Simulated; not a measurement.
# Si2SF: results and run times by method

Si2SF (SMILES F[Si](=[Si])[S-]) has 4 atoms, and is taken here with a charge of −1 and with spin multiplicity 3, which need not be its ground state. A run at the CCSD(T)/def2-SVPD level (98 basis functions) took 45 s, on 1 thread of an Intel Xeon at 2.5 GHz (Skylake/Cascade Lake). Every run below took under a minute.

Neighbour distances: Si–S 2.02 Å, Si–Si 2.31 Å, Si–F 1.69 Å. Single points, computed with an electronic-structure code. Settings: unrestricted. Hardware for each run: 1 thread of an Intel Xeon at 2.5 GHz (Skylake/Cascade Lake).
- PBE0 (def2-TZVPD, 172 functions; also forces): 25 s; energy −1076.72094 hartree
- MP2 (def2-TZVPPD, 187 functions; 16 frozen orbitals): 25 s; energy −1075.61697 hartree, correlation energy −0.61375 hartree
- CCSD(T) (def2-SVPD, 98 functions; 16 frozen orbitals): 45 s; energy −1075.09222 hartree, correlation energy −0.54210 hartree

No ratio to PBE0/def2-TZVPD is drawn for MP2/def2-TZVPPD or CCSD(T)/def2-SVPD, since the runs differ in settings.

Another geometry was used too. Neighbour distances: Si–S 2.06 Å, Si–Si 2.18 Å, Si–F 1.70 Å. Single point, computed with an electronic-structure code. Settings: def2-SVPD (98 functions); unrestricted; no search from other starts. r²SCAN-D4 took 14 s on 1 thread of an Intel Xeon at 2.5 GHz (Skylake/Cascade Lake). Result: energy −1076.62930 hartree.

A busy host probably lengthened the run of r²SCAN-D4.

The CCSD(T)/def2-SVPD run was launched with `dft run input.yaml --threads 1 --pin off --max-ram 2610MiB --events-out events.jsonl --progress --plain --runs-dir runs`.

Times are wall-clock times, each measured once on a host shared with other jobs, which makes it rough. The program was a development build of December 2026, and later builds may differ in speed. Unless noted, its times include a search for a lower state from other starts. The results hold for the settings shown, and need not be converged.
